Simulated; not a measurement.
# The cost of calculations on GaAlSiH4O

GaAlSiH4O has 8 atoms, and is taken here as neutral and with spin multiplicity 1. A run at the CCSD(T)/def2-SVP level (102 basis functions) needed 3.9 s, on 2 threads of an Intel Xeon 6975P-C (Granite Rapids).

Neighbour distances include: Ga–O 1.87 Å, Al–Si 2.39 Å, Si–O 1.83 Å, Al–O 1.91 Å. Single points, computed with an electronic-structure code. Hardware for each run: 2 threads of an Intel Xeon 6975P-C (Granite Rapids).
- PBE0 (def2-TZVPD, 216 functions; also forces): 5.4 s; energy −2533.93706 hartree, HOMO–LUMO gap 4.41 eV, dipole 3.57 D
- MP2 (def2-TZVPP, 219 functions; 20 frozen orbitals): 3.3 s; energy −2532.05115 hartree, correlation energy −0.64590 hartree
- CCSD(T) (def2-SVP, 102 functions; 20 frozen orbitals): 3.9 s; energy −2531.46964 hartree, correlation energy −0.59325 hartree

No ratio to PBE0/def2-TZVPD is drawn for MP2/def2-TZVPP or CCSD(T)/def2-SVP, since the runs differ in settings.

Another geometry was used too. Neighbour distances include: Ga–O 1.84 Å, Al–Si 2.43 Å, Si–O 2.09 Å, Al–O 1.76 Å. Single point, computed with an electronic-structure code. Settings: def2-SVP (102 functions); no search from other starts. r²SCAN-D4 took 1.0 s on 2 threads of an Intel Xeon 6975P-C (Granite Rapids). Result: energy −2533.87532 hartree, HOMO–LUMO gap 4.15 eV.

The CCSD(T)/def2-SVP run was launched with `dft run input.yaml --threads 2 --pin off --max-ram 4350MiB --events-out events.jsonl --progress --plain --runs-dir runs`.

Each time is the wall time of a single run on a host shared with other jobs, which makes it rough. The times of the program are those of a development build of December 2026. Unless noted, its times include a search for a lower state from other starts. Results belong to these settings; their convergence is not shown here.
